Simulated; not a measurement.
How long does CCSD(T) take for BHSe?

BHSe has 3 atoms, and is taken here as neutral and with spin multiplicity 3, which need not be its ground state. A run at the CCSD(T)/def2-QZVPP level (176 basis functions) needed 1.9 min, on 1 thread of an Arm Neoverse V1.

Neighbour distances: B–Se 1.97 Å, Se–H 1.48 Å. Single points, run with an electronic-structure code. Settings: def2-QZVPP (176 functions). Each run used 1 thread of an Arm Neoverse V1.

Method   Energy (hartree)  Correlation energy (hartree)  Wall time  Notes
BLYP     −2426.93535       –                             12 s       unrestricted
PBE      −2426.50792       –                             11 s       unrestricted
B97M-V   −2426.47449       –                             37 s       unrestricted
r²SCAN   −2426.88519       –                             25 s       unrestricted
HF       −2425.04622       –                             17 s       unrestricted
B3LYP    −2426.94546       –                             9.0 s      unrestricted
PBE0     −2426.58677       –                             9.5 s      unrestricted
ωB97M-V  −2426.74680       –                             48 s       unrestricted
B2PLYP   −2426.46433       –                             18 s       15 frozen orbitals; unrestricted
CCSD(T)  −2425.30225       −0.25845                      1.9 min    15 frozen orbitals; restricted open-shell

No ratio to PBE is drawn for the higher levels, because of different settings or searches for a lower state.

The CCSD(T) run was launched with:
    dft run in.yaml --threads 1 --pin off --events-out ev --progress --plain --max-ram 2393MiB

Times are wall-clock times, each measured once on a shared host, where other jobs can slow it. The times of the program are those of a development build of December 2026. Unless noted, its times include a search for a lower state from other starts. Results belong to these settings; their convergence is not shown here.
